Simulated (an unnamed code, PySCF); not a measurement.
How long does CCSD(T) take for C4H8O?

C4H8O (SMILES C=CCCO) has 13 atoms, and is taken here as neutral and with spin multiplicity 1. A run at the CCSD(T)/def2-TZVPP level (267 basis functions) took 97 s in the unnamed code, on 4 threads of an Intel Xeon Platinum 8375C (Ice Lake).

Neighbour distances: C–O 1.41 Å, C–C 1.33 to 1.53 Å, O–H 0.96 Å, C–H 1.08 to 1.10 Å. Single points, run with the unnamed code. Each one ran with 4 threads of an Intel Xeon Platinum 8375C (Ice Lake).

Method     Basis                       Energy (hartree)  Correlation energy (hartree)  HOMO–LUMO gap (eV)  Dipole (D)  Wall time  Notes
PBE-D4     def2-TZVPP (267 functions)  −232.23183        –                             5.10                1.23        2.0 s      also forces
r²SCAN-D4  def2-TZVPP (267 functions)  −232.38808        –                             5.64                1.27        3.1 s      also forces
PBE0-D4    def2-TZVPP (267 functions)  −232.25498        –                             7.46                –           1.9 s
ωB97M-V    def2-TZVPP (267 functions)  −232.41532        –                             11.74               1.36        7.5 s      also forces
ωB97X-V    def2-TZVPP (267 functions)  −232.45322        –                             12.03               –           5.5 s
B2PLYP     def2-TZVPP (267 functions)  −232.32610        –                             –                   –           4.3 s      5 frozen orbitals
MP2        def2-QZVPP (525 functions)  −232.04097        −0.97569                      –                   –           20 s       5 frozen orbitals
CCSD(T)    def2-TZVPP (267 functions)  −232.04872        −0.99428                      –                   –           97 s       5 frozen orbitals

With matching settings and hardware, r²SCAN-D4/def2-TZVPP took about 1.5 times as long as PBE-D4/def2-TZVPP, and ωB97M-V/def2-TZVPP about 3.7 times. No ratio to PBE-D4/def2-TZVPP is drawn for the other higher levels, since the runs differ in settings.

Another geometry was used too. Neighbour distances: C–O 1.41 Å, C–C 1.33 to 1.52 Å, O–H 0.96 Å, C–H 1.08 to 1.10 Å. Single points, computed with PySCF 2.14.0. Each run used 1 thread of an Intel Xeon at 2.7 GHz.

Method   Basis                     Energy (hartree)  Correlation energy (hartree)  HOMO–LUMO gap (eV)  Dipole (D)  Notes
HF       def2-SVP (110 functions)  −230.78680        –                             14.50               1.97        also forces
PBE0     def2-SVP (110 functions)  −231.98429        –                             7.74                1.74        also forces
MP2      pcseg-1 (110 functions)   −231.63885        −0.74300                      –                   –           5 frozen orbitals; also forces
CCSD(T)  pcseg-1 (110 functions)   −231.71300        −0.81715                      –                   –           5 frozen orbitals

MP2/pcseg-1 gives 91 % of the correlation energy of CCSD(T)/pcseg-1.

The CCSD(T)/def2-TZVPP run was launched with:
    dft run in.yaml --threads 4 --pin off --events-out ev --progress --plain --max-ram 10444MiB

Each time is the wall time of a single run on a shared host, where other jobs can slow it. The times of the unnamed code are those of a development build of December 2026. Unless noted, its times include a search for a lower state from other starts. The results hold for the settings shown, and need not be converged.
